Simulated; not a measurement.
# C2HGeLi at 2 levels of theory: results, times and hardware

C2HGeLi (SMILES [C]1[LiH]2[Ge][C]12) has 5 atoms, and is taken here as neutral and with spin multiplicity 3, which need not be its ground state. A run at the r²SCAN-D4/def2-SVP level (74 basis functions) took 5.7 s, on 1 thread of an Arm Neoverse V1.

Neighbour distances include: Ge–C 1.96 Å, Li–Ge 2.73 Å, C–C 1.22 Å, Li–C 2.24 to 2.25 Å. Single points, run with an electronic-structure code. Settings: unrestricted. Hardware for each run: 1 thread of an Arm Neoverse V1.
- r²SCAN-D4 (def2-SVP, 74 functions; no search from other starts): 5.7 s; energy −2160.75439 hartree
- HF (STO-3G, 34 functions): 1.2 s; energy −2134.26934 hartree

No ratio is drawn from the two times, since the runs differ in settings. ⟨S²⟩ of the unrestricted determinant reaches 2.37, against 2.00 for a pure spin state.

The r²SCAN-D4/def2-SVP run was launched with `dft run input.yaml --threads 1 --pin off --max-ram 2610MiB --events-out events.jsonl --progress --plain --runs-dir runs`.

Each time is the wall time of a single run on a host shared with other jobs, which makes it rough. The program was a development build of December 2026, and later builds may differ in speed. Unless noted, its times include a search for a lower state from other starts. Results belong to these settings; their convergence is not shown here.
